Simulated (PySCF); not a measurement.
# How long does PBE0 take for C6H13N?

C6H13N (SMILES C=NC(C)(C)CC) has 20 atoms, and is taken here as neutral and with spin multiplicity 1. An NMR calculation at the PBE0/pcSseg-1 level (184 basis functions) needed 36 s in PySCF, on 1 thread of an Arm Neoverse V1.

Neighbour distances: C–N 1.25 to 1.44 Å, C–C 1.52 to 1.54 Å, C–H 1.08 to 1.09 Å. NMR calculations with fields on a grid, run with PySCF 2.14.0 (with in-house routines). Settings: density fitting. Each one ran with 1 thread of an Arm Neoverse V1.

| Method | Basis | Mean C shielding (ppm) | Mean H shielding (ppm) | HOMO–LUMO gap (eV) | Wall time | Notes |
| --- | --- | --- | --- | --- | --- | --- |
| BP86 | 6-31G* (124 functions) | 142.3 | 30.15 | 4.43 | 31 s |  |
| PBE0 | pcSseg-1 (184 functions) | 133.9 | 29.60 | 6.92 | 36 s | also field gradients |

No cost ratio is given, since the runs differ in settings.

Each time is the wall time of a single run on a shared host, where other jobs can slow it. The results hold for the settings shown, and need not be converged.
